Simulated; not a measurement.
# SnSi2H2Cl6: results and run times by method

SnSi2H2Cl6 (SMILES Cl[Si](Cl)(Cl)[SnH2][Si](Cl)(Cl)Cl) has 11 atoms, and is taken here as neutral and with spin multiplicity 1. A run at the CCSD(T)/def2-TZVPP level (414 basis functions) finished in 23 s, on one NVIDIA H100 GPU and 4 threads of an AMD EPYC 7R13 (Zen 3).

Neighbour distances: Sn–Si 2.56 Å, Si–Cl 2.04 Å, Sn–H 1.70 Å. Single points, run with an electronic-structure code. Settings: core potential. Each run used one NVIDIA H100 GPU and 4 threads of an AMD EPYC 7R13 (Zen 3).

| Method | Basis | Energy (hartree) | Correlation energy (hartree) | HOMO–LUMO gap (eV) | Dipole (D) | Wall time | Notes |
| --- | --- | --- | --- | --- | --- | --- | --- |
| BLYP-D4 | def2-TZVPP (414 functions) | −3556.08049 | – | 4.79 | – | 3.2 s |  |
| revPBE-D4 | def2-TZVPP (414 functions) | −3555.58434 | – | 4.88 | – | 3.2 s |  |
| B97M-V | def2-TZVPP (414 functions) | −3555.27399 | – | 5.44 | – | 12 s |  |
| r²SCAN-D4 | def2-TZVPP (414 functions) | −3555.98934 | – | 5.34 | 1.33 | 4.2 s | also forces |
| HSE06-D4 | def2-TZVPP (414 functions) | −3554.94902 | – | 5.98 | – | 4.6 s |  |
| LC-ωPBE | def2-TZVPP (414 functions) | −3555.21858 | – | 11.25 | – | 5.5 s |  |
| PBE0-D4 | def2-TZVPP (414 functions) | −3555.01008 | – | 6.72 | – | 7.0 s |  |
| B2PLYP | def2-TZVPP (414 functions) | −3554.89661 | – | – | – | 3.8 s | 44 frozen orbitals |
| MP2 | def2-QZVPP (702 functions) | −3551.93923 | −2.03816 | – | – | 7.0 s | 44 frozen orbitals |
| RPA@PBE | def2-TZVPP (414 functions) | −3552.37025 | −2.68975 | – | – | 7.5 s | 44 frozen orbitals |
| CCSD(T) | def2-TZVPP (414 functions) | −3551.66220 | −1.85610 | – | – | 23 s | 44 frozen orbitals |

No ratio to BLYP-D4/def2-TZVPP is drawn for the higher levels, because of different settings or a GPU on a shared host.

The CCSD(T)/def2-TZVPP run was launched with `dft run in.yaml --threads 4 --pin off --events-out ev --progress --plain --max-ram 66560MiB --backend cuda --devices 0, --max-vram 37GiB`.

Each time is the wall time of a single run on a shared host, where other jobs can slow it. Other jobs may have used the GPU too. The program was a development build of December 2026, and later builds may differ in speed. Unless noted, its times include a search for a lower state from other starts. The results hold for the settings shown, and need not be converged.
